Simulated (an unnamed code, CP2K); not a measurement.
# The cost of calculations on MgTi

The system is a crystal of composition MgTi. A run at the r²SCAN-D4 level (8 atoms, 5×6×5 k mesh) took 15 min in CP2K, on 1 thread of an Intel Xeon Platinum 8488C (Sapphire Rapids).

Starting cell: 8 atoms, space group Pnma, edges of 6.030, 3.638 and 6.782 Å, angles of 90°, 18.60 Å³ per atom. Relaxation of cell and atoms, run with the unnamed code. Settings: plane waves to 420 eV with PAW; a 4×6×4 k mesh; no spin polarisation; PBE. Result: relaxed volume 20.31 Å³/atom, no gap.

Another cell: 8 atoms, space group P-1, edges of 5.280, 4.943 and 5.981 Å, angles of 91.9°, 91.4° and 92.1°, 19.48 Å³ per atom. Single point with forces and stress, run with CP2K 2026.2. Settings: Gaussian basis TZVP-MOLOPT-SCAN-GTH; a 5×6×5 k mesh; no spin polarisation. r²SCAN-D4 took 15 min on 1 thread of an Intel Xeon Platinum 8488C (Sapphire Rapids). Result: no gap, pressure −0.6 GPa, largest force 0.672 eV/Å.

The forces show that the atoms are well away from equilibrium.

The r²SCAN-D4 run was launched with `OMP_NUM_THREADS=1 cp2k.psmp -i mgti_scf.inp -o mgti_scf.out`.

Times are wall-clock times, each measured once on a host shared with other jobs, which makes it rough. The results hold for the settings shown, and need not be converged.
